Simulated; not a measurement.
Sc5S at 2 levels of theory: results, times and hardware

The system is a crystal of composition Sc5S. A run at the r²SCAN level (6 atoms, 12×12×4 k mesh) finished in 34 s, on 1 thread of an Intel Xeon Platinum 8488C (Sapphire Rapids). Every run below took under five minutes.

Cell: 6 atoms, space group P-3m1, edges of 3.408, 3.408 and 13.779 Å, angles of 90°, 90° and 120°, 23.10 Å³ per atom. Single points with forces and stress, computed with an electronic-structure code. Settings: a 12×12×4 k mesh; no spin polarisation. Hardware for each run: 1 thread of an Intel Xeon Platinum 8488C (Sapphire Rapids).

Method  Basis        Gap (eV)  Pressure (GPa)  Largest force (eV/Å)  Wall time  Notes
PBE     PAW, 420 eV  none      0.0             0.001                 1.8 min    also bands on a path, DOS, Bader charges, populations and fields on a grid
r²SCAN  PAW, 500 eV  none      0.4             0.021                 34 s

No cost ratio is given, since the runs differ in settings.

The r²SCAN run was launched with:
    dft run input.yaml --threads 1 --pin off --max-ram 2560MiB --backend cpu --events-out ev --progress --plain --runs-dir out

Times are wall-clock times, each measured once on a shared host, where other jobs can slow it. The program was a development build of December 2026, and later builds may differ in speed. The results hold for the settings shown, and need not be converged.
